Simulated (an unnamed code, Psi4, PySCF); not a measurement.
# Timings for PbSe: PBE, CCSD(T) and more

PbSe (SMILES [Se][Pb]) has 2 atoms, and is taken here as neutral and with spin multiplicity 1. A run at the CCSD(T)/def2-TZVPP level (98 basis functions) took 16 s in the unnamed code, on 1 thread of an Arm Neoverse V1.

Neighbour distances: Pb–Se 2.40 Å. Single points, computed with the unnamed code. Settings: def2-TZVPP (98 functions); core potential. Hardware for each run: 1 thread of an Arm Neoverse V1.

| Method | Energy (hartree) | Correlation energy (hartree) | HOMO–LUMO gap (eV) | Wall time | Notes |
| --- | --- | --- | --- | --- | --- |
| PBE | −2594.16147 | – | 2.77 | 6.6 s |  |
| revPBE | −2594.37144 | – | 2.78 | 6.3 s |  |
| r²SCAN | −2594.56400 | – | 3.08 | 13 s |  |
| HF | −2591.73419 | – | 8.68 | 3.6 s |  |
| CAM-B3LYP | −2594.57119 | – | 6.24 | 11 s |  |
| HSE06 | −2594.20303 | – | 3.54 | 8.7 s |  |
| PBE0 | −2594.20016 | – | 4.28 | 8.4 s |  |
| B2PLYP | −2593.88510 | – | – | 12 s | 13 frozen orbitals |
| MP2 | −2592.38953 | −0.65534 | – | 4.5 s | 13 frozen orbitals |
| RPA@PBE | −2592.56998 | −0.87285 | – | 11 s | 13 frozen orbitals |
| CCSD(T) | −2592.38266 | −0.64847 | – | 16 s | 13 frozen orbitals |

On like hardware and at like settings, B2PLYP took about 1.8 times as long as PBE, MP2 about 0.68 times and RPA@PBE about 1.7 times. A ratio under one can come from fewer iterations or a quieter host. No ratio to PBE is drawn for r²SCAN or CCSD(T), since the runs differ in settings. MP2 gives 101 % of the correlation energy of CCSD(T).

The geometry is the same as above. Single points, computed with Psi4 1.11. Settings: def2-TZVPP (98 functions); core potential. Hardware for each run: 1 thread of an Intel Xeon at 2.5 GHz (Skylake/Cascade Lake).

| Method | Energy (hartree) | Correlation energy (hartree) | HOMO–LUMO gap (eV) | Dipole (D) | Notes |
| --- | --- | --- | --- | --- | --- |
| BLYP | −2594.50829 | – | 2.68 | 3.41 |  |
| M06-L | −2594.52465 | – | 3.00 | 3.65 |  |
| HF | −2591.73419 | – | 8.68 | 4.83 | also forces |
| ωB97M-V | −2594.27172 | – | 7.86 | 4.14 |  |
| B2PLYP | −2593.88512 | – | – | – | 13 frozen orbitals; density fitting for correlation |
| MP2 | −2592.38953 | −0.65534 | – | – | 13 frozen orbitals |
| MP3 | −2592.34626 | −0.61207 | – | – | 13 frozen orbitals |
| CCSD(T) | −2592.38266 | −0.64847 | – | – | 13 frozen orbitals |

MP2 gives 101 % of the correlation energy of CCSD(T).

Neighbour distances at the start: Pb–Se 2.40 Å. Geometry optimisations, run with the unnamed code. Settings: def2-TZVPP (98 functions); core potential. Each run used 2 threads of an Intel Xeon 6975P-C (Granite Rapids).

| Method | Energy (hartree) | Dipole (D) | Wall time | Notes |
| --- | --- | --- | --- | --- |
| PBE-D4 | −2594.16368 | 3.64 | 3.1 s |  |
| r²SCAN-D4 | −2594.56433 | 3.81 | 5.8 s |  |
| B3LYP-D4 | −2594.59384 | 3.87 | 4.9 s |  |
| B2PLYP | −2593.88530 | – | 14 s | 13 frozen orbitals |

No ratio to PBE-D4 is drawn for r²SCAN-D4, B3LYP-D4 or B2PLYP, because of possibly different numbers of steps.

Neighbour distances: Pb–Se 2.40 Å. Single points, run with PySCF 2.14.0. Settings: core potential.

| Method | Basis | Energy (hartree) | Correlation energy (hartree) | HOMO–LUMO gap (eV) | Dipole (D) | Hardware | Notes |
| --- | --- | --- | --- | --- | --- | --- | --- |
| PBE | def2-TZVPP (98 functions) | −2594.16147 | – | 2.77 | 3.50 | 1 thread, Arm Neoverse V2 |  |
| r²SCAN | def2-TZVPP (98 functions) | −2594.56398 | – | 3.08 | 3.76 | 1 thread, Arm Neoverse V2 |  |
| B3LYP | def2-TZVPP (98 functions) | −2594.59054 | – | 3.88 | 3.75 | 1 thread, Arm Neoverse V2 |  |
| B2PLYP | def2-TZVPP (98 functions) | −2593.88510 | – | – | – | 1 thread, Arm Neoverse V2 | 13 frozen orbitals |
| MP2 | def2-TZVP (98 functions) | −2592.38953 | −0.65534 | – | – | 1 thread, Intel Xeon at 2.5 GHz (Skylake/Cascade Lake) | 13 frozen orbitals; also forces |
| CCSD(T) | def2-TZVPP (98 functions) | −2592.38266 | −0.64847 | – | – | 1 thread, Arm Neoverse V2 | 13 frozen orbitals |

The CCSD(T)/def2-TZVPP (unnamed code) run was launched with `dft run job.yaml --threads 1 --pin off --max-ram 3480MiB --events-out events.jsonl --progress --plain --runs-dir runs`.

Each time is the wall time of a single run on a host shared with other jobs, which makes it rough. The unnamed code was a development build of December 2026, and later builds may differ in speed. Unless noted, its times include a search for a lower state from other starts. The results hold for the settings shown, and need not be converged.
